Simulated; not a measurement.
# CH6AlAsS: results and run times by method

CH6AlAsS has 10 atoms, and is taken here as neutral and with spin multiplicity 1. A run at the CCSD(T)/def2-TZVPP level (247 basis functions) took 2.6 min, on 4 threads of an Arm Neoverse V2.

Neighbour distances include: As–S 2.25 Å, Al–S 2.45 Å, C–S 1.85 Å, Al–C 1.96 Å. Single points, computed with an electronic-structure code. Each run used 4 threads of an Arm Neoverse V2.

| Method | Basis | Energy (hartree) | Correlation energy (hartree) | HOMO–LUMO gap (eV) | Dipole (D) | Wall time | Notes |
| --- | --- | --- | --- | --- | --- | --- | --- |
| LDA | def2-TZVPP (247 functions) | −2912.12635 | – | 3.74 | – | 1.5 s |  |
| revPBE-D4 | def2-TZVPP (247 functions) | −2917.95367 | – | 3.90 | – | 2.5 s |  |
| B97M-V | def2-TZVPP (247 functions) | −2917.67940 | – | 4.45 | – | 11 s |  |
| r²SCAN-D4 | def2-TZVPP (247 functions) | −2918.15600 | – | 4.28 | 2.36 | 6.5 s | also forces |
| HSE06-D4 | def2-TZVPP (247 functions) | −2917.65802 | – | 5.09 | – | 4.3 s |  |
| PBE0-D4 | def2-TZVPP (247 functions) | −2917.67304 | – | 5.87 | – | 4.0 s |  |
| r²SCANh-D4 | def2-TZVPP (247 functions) | −2918.14480 | – | 5.02 | – | 7.0 s |  |
| B2PLYP | def2-TZVPP (247 functions) | −2917.58055 | – | – | – | 6.5 s | 20 frozen orbitals |
| MP2 | def2-QZVPP (466 functions) | −2916.12834 | −1.02909 | – | – | 26 s | 20 frozen orbitals |
| RPA@PBE | def2-TZVPP (247 functions) | −2916.17839 | −1.20952 | – | – | 5.5 s | 20 frozen orbitals |
| CCSD(T) | def2-TZVPP (247 functions) | −2915.82646 | −0.79279 | – | – | 2.6 min | 20 frozen orbitals |

On like hardware and at like settings, B2PLYP/def2-TZVPP took about 4.3 times as long as LDA/def2-TZVPP, RPA@PBE/def2-TZVPP about 3.7 times and CCSD(T)/def2-TZVPP about 100 times. No ratio to LDA/def2-TZVPP is drawn for r²SCAN-D4/def2-TZVPP or MP2/def2-QZVPP, since the runs differ in settings.

The CCSD(T)/def2-TZVPP run was launched with `dft run in.yaml --threads 4 --pin off --events-out ev --progress --plain --max-ram 10444MiB`.

Times are wall-clock times, each measured once on a shared host, where other jobs can slow it. The program was a development build of December 2026, and later builds may differ in speed. Unless noted, its times include a search for a lower state from other starts. Results belong to these settings; their convergence is not shown here.
